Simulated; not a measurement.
# Timings for C30H26S8: PBE, PBE0 and more

C30H26S8 has 64 atoms, and is taken here with a charge of −1 and with spin multiplicity 2. A run at the PBE0-D4/def2-TZVP level (1382 basis functions) needed 31 s, on one NVIDIA H100 GPU and 4 threads of an AMD EPYC 7R13 (Zen 3). Every run below took under a minute.

Neighbour distances: C–S 1.75 to 1.76 Å, C–C 1.39 to 1.50 Å, S–H 1.37 Å, C–H 1.10 to 1.11 Å. Single points, run with an electronic-structure code. Settings: def2-TZVP (1382 functions); unrestricted; no search from other starts; density fitting. Hardware for each run: one NVIDIA H100 GPU and 4 threads of an AMD EPYC 7R13 (Zen 3).
- PBE-D4 (started from an earlier run): 16 s; energy −4342.25815 hartree
- HF (started from an earlier run): 54 s; energy −4331.86475 hartree
- PBE0-D4: 31 s; energy −4342.57823 hartree

No ratio to PBE-D4 is drawn for PBE0-D4, since the runs differ in settings. ⟨S²⟩ of the unrestricted determinant reaches 3.06, against 0.75 for a pure spin state.

The PBE0-D4 run was launched with `dft run in.yaml --threads 4 --pin off --events-out ev --progress --plain --max-ram 46080MiB --backend cuda --devices 0, --max-vram 37GiB`.

Each time is the wall time of a single run on a host shared with other jobs, which makes it rough. Other jobs may have used the GPU too. The times of the program are those of a development build of December 2026. Results belong to these settings; their convergence is not shown here.
